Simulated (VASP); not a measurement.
# What PBE and r²SCAN cost for Ca

The system is a crystal of composition Ca. A run at the r²SCAN level (4 atoms, 5×5×3 k mesh) finished in 4.2 min in VASP, with 1 MPI rank on an AMD EPYC 7R13 (Zen 3). Every run below took under five minutes.

Cell: 4 atoms, space group Cmce, edges of 5.046, 5.046 and 7.009 Å, angles of 90°, 90° and 93.3°, 44.53 Å³ per atom. Single points with forces and stress, run with VASP 6.6.1. Settings: plane waves to 520 eV with PAW (Ca_sv); no spin polarisation.
- PBE (7×7×5 mesh): 2.2 min with 1 MPI rank on an AMD EPYC 9R14 (Zen 4); no gap, pressure −0.2 GPa, largest force 0.035 eV/Å
- PBEsol (5×5×4 mesh; also fields on a grid): 70 s with 1 MPI rank on an Intel Xeon Platinum 8488C (Sapphire Rapids); no gap, pressure −0.7 GPa, largest force 0.041 eV/Å
- r²SCAN (5×5×3 mesh): 4.2 min with 1 MPI rank on an AMD EPYC 7R13 (Zen 3); no gap, pressure −0.1 GPa, largest force 0.023 eV/Å

No ratio to PBE is drawn for r²SCAN, since the runs differ in hardware and settings. The time of r²SCAN includes a first step with PBE, which took 41 s.

Each step of the r²SCAN run was launched with `mpirun -np 1 vasp_std > vasp.out`.

Times are wall-clock times, each measured once on a shared host, where other jobs can slow it. The results hold for the settings shown, and need not be converged.
